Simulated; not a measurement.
# What PBE and r²SCAN cost for Rb3N

The system is a crystal of composition Rb3N. A run at the r²SCAN level (8 atoms, 6×6×4 k mesh) finished in 2.2 min, on 1 thread of an Intel Xeon 6975P-C (Granite Rapids). Every run below took under five minutes.

Cell: 8 atoms, space group P6_3/mmc, edges of 8.682, 8.682 and 7.471 Å, angles of 90°, 90° and 120°, 60.96 Å³ per atom. Single points with forces, stress and populations, computed with an electronic-structure code. Settings: a 6×6×4 k mesh; spin-polarised. Each one ran with 1 thread of an Intel Xeon 6975P-C (Granite Rapids).

| Method | Basis | Gap (eV) | Pressure (GPa) | Largest force (eV/Å) | Net moment (μB) | Wall time | Notes |
| --- | --- | --- | --- | --- | --- | --- | --- |
| PBE | PAW, 420 eV | none | 0.0 | 0.002 | 1.04 | 2.8 min | started from an earlier run; also bands on a path, DOS, Bader charges and fields on a grid |
| r²SCAN | PAW, 500 eV | none | 0.0 | 0.008 | 2.34 | 2.2 min |  |

No cost ratio is given, since the runs differ in settings.

The r²SCAN run was launched with `dft run input.yaml --threads 1 --pin off --max-ram 2560MiB --backend cpu --events-out ev --progress --plain --runs-dir out`.

Times are wall-clock times, each measured once on a shared host, where other jobs can slow it. The times of the program are those of a development build of December 2026. With spin, its times can include a search for a lower state. Some runs may not have reached the lowest state. Results belong to these settings; their convergence is not shown here.
